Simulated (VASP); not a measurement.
# The cost of calculations on LaPb2Ge2

The system is a crystal of composition LaPb2Ge2. A run at the PBE0 level (5 atoms, 3×3×3 k mesh) needed 78 min in VASP, with 1 MPI rank on an AMD EPYC (Zen 3).

Cell: 5 atoms, space group I4/mmm, edges of 4.763, 4.763 and 6.534 Å, angles of 68.6°, 68.6° and 90°, 25.40 Å³ per atom. Single point with forces and stress, run with VASP 6.6.1. Settings: plane waves to 410 eV with PAW (Ge_d, La, Pb_d); a 3×3×3 k mesh; no spin polarisation. PBE0 took 78 min with 1 MPI rank on an AMD EPYC (Zen 3). Result: no gap, pressure 7.4 GPa, largest force 2.153 eV/Å.

The forces show that the atoms are well away from equilibrium. The time of PBE0 includes a first step with PBE, which took 34 s.

Another cell: 5 atoms, space group I4/mmm, edges of 4.768, 4.768 and 6.503 Å, angles of 68.5°, 68.5° and 90°, 25.29 Å³ per atom. Single point with forces, stress and fields on a grid, run with VASP 6.6.1. Settings: plane waves to 550 eV with PAW (Ge_d, La, Pb_d); an 8×8×8 k mesh; no spin polarisation. r²SCAN took 29 min with 1 MPI rank on an AMD EPYC (Zen 5). Result: no gap, pressure 8.1 GPa, largest force 1.889 eV/Å.

The forces show that the atoms are well away from equilibrium. The time of r²SCAN includes a first step with PBE, which took 3.5 min.

Each step of the PBE0 run was launched with `mpirun -np 1 vasp_std > vasp.out`.

Times are wall-clock times, each measured once on a shared host, where other jobs can slow it. The 3×3×3 mesh is coarse, and a denser one would cost more. The results hold for the settings shown, and need not be converged.
